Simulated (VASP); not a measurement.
MgSn3: results and run times by method

The system is a crystal of composition MgSn3. A run at the r²SCAN level (4 atoms, 5×5×5 k mesh) needed 62 s in VASP, with 1 MPI rank on an Intel Xeon 6975P-C (Granite Rapids). Every run below took under five minutes.

Cell: 4 atoms, space group Pm-3m, edges of 4.670 Å, angles of 90°, 25.47 Å³ per atom. Single points, computed with VASP 6.6.1. Settings: no spin polarisation.

Method  Basis                   k mesh  Gap (eV)  Pressure (GPa)  Wall time  Hardware                                                 Notes
LDA     PAW (Mg, Sn_d), 600 eV  3×3×3   none      −3.7            8.5 s      1 MPI rank, Intel Xeon Platinum 8488C (Sapphire Rapids)
PBEsol  PAW (Mg, Sn_d), 600 eV  3×3×3   none      −2.2            11 s       1 MPI rank, Intel Xeon Platinum 8488C (Sapphire Rapids)
r²SCAN  PAW (Mg, Sn_d), 520 eV  5×5×5   none      0.1             62 s       1 MPI rank, Intel Xeon 6975P-C (Granite Rapids)          also fields on a grid

No ratio to LDA is drawn for r²SCAN, since the runs differ in hardware and settings. The time of r²SCAN includes a first step with PBE, which took 11 s. A busy host probably lengthened the run of r²SCAN.

Each step of the r²SCAN run was launched with:
    mpirun -np 1 vasp_std > vasp.out

Times are wall-clock times, each measured once on a host shared with other jobs, which makes it rough. The results hold for the settings shown, and need not be converged.
